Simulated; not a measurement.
# The cost of calculations on NaPt5

NaPt5 has 6 atoms, and is taken here with a charge of −1 and with spin multiplicity 1. A run at the MP2/def2-TZVPD level (250 basis functions) needed 87 s, on 4 threads of an Arm Neoverse V2, building on an earlier run.

Neighbour distances: Pt–Pt 2.47 to 2.63 Å, Na–Pt 2.81 to 2.89 Å. Single points, computed with an electronic-structure code. Settings: def2-TZVPD (250 functions); no search from other starts; core potential; started from an earlier run. Hardware for each run: 4 threads of an Arm Neoverse V2.

| Method | Energy (hartree) | Correlation energy (hartree) | HOMO–LUMO gap (eV) | Wall time | Notes |
| --- | --- | --- | --- | --- | --- |
| PBE-D4 | −759.40355 | – | – | 11 s | also forces |
| r²SCAN-D4 | −759.48310 | – | 0.02 | 20 s |  |
| BHLYP-D4 | −758.42785 | – | 3.27 | 18 s |  |
| PBE0-D4 | −759.07666 | – | 1.63 | 22 s |  |
| ωB97M-V | −758.68337 | – | 4.87 | 68 s |  |
| B2PLYP | −758.23111 | – | – | 23 s | 1 frozen orbital |
| MP2 | −756.62682 | −2.67388 | – | 87 s | 1 frozen orbital |

No ratio to PBE-D4 is drawn for the higher levels, since the runs differ in settings.

The MP2 run was launched with `dft run in.yaml --threads 4 --pin off --events-out ev --progress --plain --max-ram 4787MiB`.

Times are wall-clock times, each measured once on a shared host, where other jobs can slow it. The program was a development build of December 2026, and later builds may differ in speed. The results hold for the settings shown, and need not be converged.
